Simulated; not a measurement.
# What PBE and HSE06 cost for MgZn23O24

The system is a periodic cell of composition MgZn23O24. A run at the HSE06 level (96 atoms, 1×1×1 k mesh) finished in 47 s, on one NVIDIA H100 GPU and 11 threads of an AMD EPYC 7R13 (Zen 3).

Cell: 96 atoms, space group Pm, edges of 9.694, 11.197 and 10.422 Å, angles of 90°, 11.78 Å³ per atom. Single points with forces, populations and analysis of states, computed with an electronic-structure code. Settings: a 1×1×1 k mesh; no spin polarisation. Hardware for each run: one NVIDIA H100 GPU and 11 threads of an AMD EPYC 7R13 (Zen 3).
- PBE (plane waves to 420 eV with PAW): 13 s; gap 0.89 eV, largest force 0.198 eV/Å
- r²SCAN (plane waves to 500 eV with PAW): 16 s; gap 1.33 eV, largest force 0.115 eV/Å
- HSE06 (plane waves to 420 eV with PAW): 47 s; gap 2.65 eV, largest force 0.173 eV/Å

No ratio to PBE is drawn for r²SCAN or HSE06, because of different settings or a GPU on a shared host. The gap is 1.76 eV wider with HSE06 than with PBE.

The HSE06 run was launched with `dft run in.yaml --threads 11 --pin off --max-ram 161500MiB --runs-dir r --events-out ev --progress --plain --backend cuda --devices 0, --max-vram 75GiB`.

Each time is the wall time of a single run on a shared host, where other jobs can slow it. Other jobs may have used the GPU too. The program was a development build of December 2026, and later builds may differ in speed. Gaps are read on the k mesh, which can miss the band edges. The results hold for the settings shown, and need not be converged.
